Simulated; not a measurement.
# C2H2BFO2 at 2 levels of theory: results, times and hardware

C2H2BFO2 has 8 atoms, and is taken here with a charge of −1 and with spin multiplicity 2. A run at the PBE0/ANO-RCC-VTZP level (208 basis functions) took 24 s, on 2 threads of an Arm Neoverse V2. Every run below took under a minute.

Neighbour distances include: B–F 1.31 Å, C–O 1.38 Å, B–O 1.37 Å, C–C 1.33 Å. Single point with forces, run with an electronic-structure code. Settings: ANO-RCC-VTZP (208 functions); unrestricted. PBE0 took 24 s on 2 threads of an Arm Neoverse V2. Result: energy −352.65946 hartree.

Another geometry was used too. Neighbour distances include: B–F 1.47 Å, C–O 1.54 Å, B–O 1.54 Å, C–C 1.49 Å. The geometry need not be a minimum. Single point, computed with an electronic-structure code. Settings: STO-3G (32 functions); unrestricted. r²SCAN50-D3(BJ)-ATM took 2.1 s on 2 threads of an Arm Neoverse V2. Result: energy −347.42093 hartree.

The PBE0/ANO-RCC-VTZP run was launched with `dft run in.yaml --threads 2 --pin off --events-out ev --progress --plain --max-ram 4352MiB`.

Times are wall-clock times, each measured once on a shared host, where other jobs can slow it. The program was a development build of December 2026, and later builds may differ in speed. Unless noted, its times include a search for a lower state from other starts. Results belong to these settings; their convergence is not shown here.
